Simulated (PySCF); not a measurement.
# C5H5F3N: results and run times by method

C5H5F3N (SMILES C[C-](C#N)CC(F)(F)F) has 14 atoms, and is taken here with a charge of −1 and with spin multiplicity 1. An NMR calculation at the PBE0/ANO-RCC-VDZP level (151 basis functions) needed 27 s in PySCF, on 1 thread of an Arm Neoverse V1. Every run below took under a minute.

Neighbour distances: C–F 1.34 to 1.38 Å, C–N 1.17 Å, C–C 1.36 to 1.53 Å, C–H 1.09 to 1.10 Å. NMR calculations, computed with PySCF 2.14.0 (with in-house routines). Settings: density fitting. Each run used 1 thread of an Arm Neoverse V1.

| Method | Basis | Mean C shielding (ppm) | Mean H shielding (ppm) | HOMO–LUMO gap (eV) | Wall time | Notes |
| --- | --- | --- | --- | --- | --- | --- |
| OPBE | pcSseg-1 (178 functions) | 117.1 | 29.43 | 3.56 | 22 s |  |
| PBE0 | ANO-RCC-VDZP (151 functions) | 120.3 | 29.54 | 4.50 | 27 s | continuum solvent, tetrahydrofuran |

No cost ratio is given, since the runs differ in settings.

Times are wall-clock times, each measured once on a host shared with other jobs, which makes it rough. The results hold for the settings shown, and need not be converged.
